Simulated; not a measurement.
# The cost of calculations on AsH

AsH has 2 atoms, and is taken here as neutral and with spin multiplicity 5, which need not be its ground state. A run at the full CI/aug-cc-pVDZ level (45 basis functions) finished in 2.2 min, on 1 thread of an AMD EPYC 7R13 (Zen 3). Every run below took under five minutes.

No bond of normal length joins As and H, which come within 2.05 Å. Single points, computed with an electronic-structure code.

| Method | Basis | Energy (hartree) | Correlation energy (hartree) | Wall time | Hardware | Notes |
| --- | --- | --- | --- | --- | --- | --- |
| BLYP | aug-cc-pVTZ (82 functions) | −2236.34978 | – | 0.63 s | 1 thread, AMD EPYC 9R45 (Zen 5) | unrestricted |
| PBE | aug-cc-pVTZ (82 functions) | −2235.96809 | – | 0.60 s | 1 thread, AMD EPYC 9R45 (Zen 5) | unrestricted |
| r²SCAN | aug-cc-pVTZ (82 functions) | −2236.29840 | – | 1.0 s | 1 thread, AMD EPYC 9R45 (Zen 5) | unrestricted |
| HF | aug-cc-pVTZ (82 functions) | −2234.68503 | – | 0.30 s | 1 thread, AMD EPYC 9R45 (Zen 5) | unrestricted |
| B3LYP | aug-cc-pVTZ (82 functions) | −2236.34700 | – | 0.72 s | 1 thread, AMD EPYC 9R45 (Zen 5) | unrestricted |
| PBE0 | aug-cc-pVTZ (82 functions) | −2236.03767 | – | 0.75 s | 1 thread, AMD EPYC 9R45 (Zen 5) | unrestricted |
| ωB97M-V | aug-cc-pVTZ (82 functions) | −2236.17694 | – | 2.6 s | 1 thread, AMD EPYC 9R45 (Zen 5) | unrestricted |
| B2PLYP | aug-cc-pVTZ (82 functions) | −2235.89468 | – | 1.0 s | 1 thread, AMD EPYC 9R45 (Zen 5) | 14 frozen orbitals; unrestricted |
| MP2 | def2-SVPD (46 functions) | −2234.58711 | −0.22293 | 0.18 s | 1 thread, AMD EPYC 9R45 (Zen 5) | no frozen orbitals; unrestricted |
| RPA@PBE | aug-cc-pVTZ (82 functions) | −2234.84783 | −0.17737 | 0.78 s | 1 thread, AMD EPYC 9R45 (Zen 5) | 14 frozen orbitals; unrestricted |
| MRCISD+Q(6,7) | def2-mTZVP (39 functions) | −2234.71402 | – | 0.81 s | 1 thread, AMD EPYC 9R45 (Zen 5) | frozen core; restricted open-shell |
| CCSD(T) | aug-cc-pVTZ (82 functions) | −2234.78069 | −0.09563 | 0.90 s | 1 thread, AMD EPYC 9R45 (Zen 5) | 14 frozen orbitals; unrestricted |
| CCSDT(Q) | aug-cc-pVTZ (82 functions) | −2234.78146 | −0.09640 | 13 s | 1 thread, AMD EPYC 9R45 (Zen 5) | 14 frozen orbitals; unrestricted |
| CCSDTQ | aug-cc-pVDZ (45 functions) | −2234.69397 | −0.07864 | 13 s | 1 × NVIDIA H100 + 2 threads, AMD EPYC 7R13 (Zen 3) | 14 frozen orbitals; unrestricted |
| full CI | aug-cc-pVDZ (45 functions) | −2234.69334 | – | 2.2 min | 1 thread, AMD EPYC 7R13 (Zen 3) | 14 frozen orbitals; restricted open-shell |

No ratio to PBE/aug-cc-pVTZ is drawn for the higher levels, because of different hardware or settings or searches for a lower state. CCSDT(Q)/aug-cc-pVTZ lies 0.77 millihartree below CCSD(T)/aug-cc-pVTZ. A busy host probably lengthened the run of CCSDTQ/aug-cc-pVDZ.

The full CI/aug-cc-pVDZ run was launched with `dft run in.yaml --threads 1 --pin off --events-out ev --progress --plain --max-ram 4096MiB --backend cpu`.

Times are wall-clock times, each measured once on a shared host, where other jobs can slow it. Other jobs may have used the GPU too. The times of the program are those of a development build of December 2026. Unless noted, its times include a search for a lower state from other starts. Results belong to these settings; their convergence is not shown here.
